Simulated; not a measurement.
# How long does HSE06 take for Sr3Ca13F32?

The system is a periodic cell of composition Sr3Ca13F32. A run at the HSE06 level (96 atoms, 1×1×1 shifted k mesh) needed 30 s, on one NVIDIA GB200 GPU and 8 threads of an Arm Neoverse V2. Every run below took under a minute.

Cell: 96 atoms, space group Amm2, edges of 10.972 Å, angles of 90°, 13.76 Å³ per atom. Single point with forces, populations and analysis of states, computed with an electronic-structure code. Settings: plane waves to 420 eV with PAW; a 1×1×1 shifted k mesh; no spin polarisation; symmetry off. HSE06 took 30 s on one NVIDIA GB200 GPU and 8 threads of an Arm Neoverse V2. Result: gap 9.88 eV, largest force 0.015 eV/Å.

Starting cell: 96 atoms, edges of 10.971 Å, angles of 90°, 13.76 Å³ per atom. Relaxation of the atoms and part of the cell, computed with an electronic-structure code. Further output: populations. Settings: plane waves to 420 eV with PAW; a 1×1×1 shifted k mesh; no spin polarisation; symmetry off. PBEsol took 5.7 s on one NVIDIA GB200 GPU and 8 threads of an Arm Neoverse V2. Result: relaxed volume 13.76 Å³/atom, gap 7.62 eV.

The HSE06 run was launched with `dft run in.yaml --threads 8 --pin off --max-ram 118750MiB --runs-dir r --events-out ev --progress --plain --backend cuda --devices 0, --max-vram 170GiB`.

Times are wall-clock times, each measured once on a shared host, where other jobs can slow it. Other jobs may have used the GPU too. The times of the program are those of a development build of December 2026. Gaps are read on the k mesh, which can miss the band edges. The results hold for the settings shown, and need not be converged.
